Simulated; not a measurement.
# Timings for Ag2Cl3: PBE and r²SCAN

The system is a crystal of composition Ag2Cl3. A relaxation of cell and atoms at the r²SCAN level (5 atoms, 6×6×4 k mesh) finished in 2.2 min, on 1 thread of a virtual AMD Turin (Zen 5). Every run below took under five minutes.

Starting cell: 5 atoms, space group P-3m1, edges of 4.385, 4.385 and 6.822 Å, angles of 90°, 90° and 120°, 22.71 Å³ per atom. Relaxations of cell and atoms, run with an electronic-structure code. Settings: a 6×6×4 k mesh; no spin polarisation.

| Method | Basis | Relaxed volume (Å³/atom) | Gap (eV) | Wall time | Hardware |
| --- | --- | --- | --- | --- | --- |
| PBE | PAW, 420 eV | 25.20 | none | 81 s | 1 thread, Intel Xeon 6975P-C (Granite Rapids) |
| r²SCAN | PAW, 500 eV | 23.03 | none | 2.2 min | 1 thread, virtual AMD Turin (Zen 5) |

No ratio is drawn from the two times, since the runs differ in hardware and settings.

The r²SCAN run was launched with `dft run input.yaml --threads 1 --pin off --max-ram 3072MiB --backend cpu --events-out ev --progress --plain --runs-dir out`.

Each time is the wall time of a single run on a host shared with other jobs, which makes it rough. The times of the program are those of a development build of December 2026. The results hold for the settings shown, and need not be converged.
